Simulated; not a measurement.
# How long does r²SCAN take for LiP?

The system is a crystal of composition LiP. A relaxation of cell and atoms at the r²SCAN level (4 atoms, 6×6×4 k mesh) finished in 2.3 min, on 1 thread of an Arm Neoverse V1. Every run below took under five minutes.

Starting cell: 4 atoms, space group C2/c, edges of 3.347, 3.347 and 5.919 Å, angles of 97.7°, 97.7° and 72.3°, 15.58 Å³ per atom. Relaxations of cell and atoms, run with an electronic-structure code. Settings: a 6×6×4 k mesh; no spin polarisation.

| Method | Basis | Relaxed volume (Å³/atom) | Gap (eV) | Wall time | Hardware |
| --- | --- | --- | --- | --- | --- |
| PBE | PAW, 420 eV | 17.67 | none | 65 s | 1 thread, Intel Xeon Platinum 8259CL (Cascade Lake) |
| r²SCAN | PAW, 500 eV | 17.65 | none | 2.3 min | 1 thread, Arm Neoverse V1 |

No ratio is drawn from the two times, since the runs differ in hardware and settings.

The r²SCAN run was launched with `dft run input.yaml --threads 1 --pin off --max-ram 3072MiB --backend cpu --events-out ev --progress --plain --runs-dir out`.

Each time is the wall time of a single run on a shared host, where other jobs can slow it. The program was a development build of December 2026, and later builds may differ in speed. Results belong to these settings; their convergence is not shown here.
